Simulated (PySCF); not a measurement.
# The cost of calculations on C13H18O2

C13H18O2 (SMILES C=CC=CC=CC(O)C(O)C=CC=CC) has 33 atoms, and is taken here as neutral and with spin multiplicity 1. An NMR calculation at the B3LYP/pcSseg-1 level (345 basis functions) took 2.4 min in PySCF, on 1 thread of an Intel Xeon Platinum 8375C (Ice Lake).

Neighbour distances: C–O 1.41 to 1.42 Å, C–C 1.33 to 1.55 Å, O–H 0.96 to 0.97 Å, C–H 1.08 to 1.10 Å. NMR calculations, run with PySCF 2.14.0 (with in-house routines). Settings: pcSseg-1 (345 functions); density fitting. Hardware for each run: 1 thread of an Intel Xeon Platinum 8375C (Ice Lake).
- PBE: 3.1 min; mean C shielding 61.1 ppm, mean H shielding 26.93 ppm, HOMO–LUMO gap 3.02 eV
- B3LYP: 2.4 min; mean C shielding 59.2 ppm, mean H shielding 27.17 ppm, HOMO–LUMO gap 4.38 eV
- PBE0: 2.6 min; mean C shielding 65.0 ppm, mean H shielding 26.98 ppm, HOMO–LUMO gap 4.74 eV

With matching settings and hardware, PBE0 took about 0.84 times as long as PBE. A ratio under one can come from fewer iterations or a quieter host.

Each time is the wall time of a single run on a shared host, where other jobs can slow it. The results hold for the settings shown, and need not be converged.
